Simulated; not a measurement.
# Timings for Ru5CoAl6: PBE and r²SCAN

The system is a crystal of composition Ru5CoAl6. A run at the r²SCAN level (12 atoms, 12×12×2 k mesh) finished in 72 s, on 4 threads of an Arm Neoverse V1. Every run below took under five minutes.

Cell: 12 atoms, space group P4/mmm, edges of 2.985, 2.985 and 17.863 Å, angles of 90°, 13.26 Å³ per atom. Single points with forces and stress, computed with an electronic-structure code. Settings: no spin polarisation. Each one ran with 4 threads of an Arm Neoverse V1.

| Method | Basis | k mesh | Gap (eV) | Pressure (GPa) | Largest force (eV/Å) | Wall time | Notes |
| --- | --- | --- | --- | --- | --- | --- | --- |
| PBE | PAW, 420 eV | 8×8×2 | none | 0.4 | 0.083 | 5.2 s |  |
| r²SCAN | PAW, 500 eV | 12×12×2 | none | −4.7 | 0.086 | 72 s | also bands on a path, DOS, populations and fields on a grid |

No cost ratio is given, since the runs differ in settings.

The r²SCAN run was launched with `dft run input.yaml --threads 4 --pin off --max-ram 8192MiB --backend cpu --events-out ev --progress --plain --runs-dir out`.

Times are wall-clock times, each measured once on a host shared with other jobs, which makes it rough. The program was a development build of December 2026, and later builds may differ in speed. Results belong to these settings; their convergence is not shown here.
